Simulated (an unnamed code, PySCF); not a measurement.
# Si4 at 14 levels of theory: results, times and hardware

Si4 has 4 atoms, and is taken here with a charge of +1 and with spin multiplicity 2. A run at the CCSD(T)/def2-TZVPP level (168 basis functions) needed 53 s in the unnamed code, on 4 threads of an Arm Neoverse N1, building on an earlier run.

Neighbour distances: Si–Si 2.28 to 2.64 Å. Single points, computed with the unnamed code. Settings: unrestricted; no search from other starts; started from an earlier run. Each one ran with 4 threads of an Arm Neoverse N1.

| Method | Basis | Energy (hartree) | Correlation energy (hartree) | Wall time | Notes |
| --- | --- | --- | --- | --- | --- |
| PBE-D4 | def2-TZVP (148 functions) | −1157.07805 | – | 2.9 s |  |
| revPBE-D4 | def2-TZVP (148 functions) | −1157.43689 | – | 2.9 s |  |
| r²SCAN-D4 | def2-TZVP (148 functions) | −1157.53095 | – | 9.5 s | also forces |
| HF | def2-TZVP (148 functions) | −1155.37821 | – | 8.0 s |  |
| LC-ωPBE | def2-TZVP (148 functions) | −1157.18566 | – | 12 s |  |
| PBE0-D4 | def2-TZVP (148 functions) | −1157.15929 | – | 4.7 s |  |
| ωB97M-V | def2-TZVP (148 functions) | −1157.55569 | – | 21 s |  |
| MP2 | def2-TZVP (148 functions) | −1155.76039 | −0.38216 | 6.0 s | 20 frozen orbitals |
| RPA@PBE | def2-TZVP (148 functions) | −1156.02412 | −0.69464 | 4.5 s | 20 frozen orbitals |
| CCSD(T) | def2-TZVPP (168 functions) | −1155.84228 | −0.46386 | 53 s | 20 frozen orbitals |

No ratio to PBE-D4/def2-TZVP is drawn for the higher levels, because of different settings or a start from an earlier run. ⟨S²⟩ of the unrestricted determinant reaches 1.34, against 0.75 for a pure spin state. The T1 diagnostic reaches 0.075, so coupled cluster is less dependable here than usual.

Another geometry was used too. Neighbour distances: Si–Si 2.29 to 2.55 Å. Single points, computed with PySCF 2.14.0. Settings: aug-cc-pVDZ (108 functions); unrestricted.

| Method | Energy (hartree) | Correlation energy (hartree) | Notes |
| --- | --- | --- | --- |
| PBE | −1157.04225 | – |  |
| r²SCAN | −1157.50517 | – |  |
| B3LYP | −1157.67266 | – |  |
| B2PLYP | −1157.12134 | – | 20 frozen orbitals |
| CCSD(T) | −1155.76446 | −0.40509 | 20 frozen orbitals |

The CCSD(T)/def2-TZVPP run was launched with `dft run in.yaml --threads 4 --pin off --events-out ev --progress --plain --max-ram 3916MiB`.

Each time is the wall time of a single run on a shared host, where other jobs can slow it. The times of the unnamed code are those of a development build of December 2026. Results belong to these settings; their convergence is not shown here.
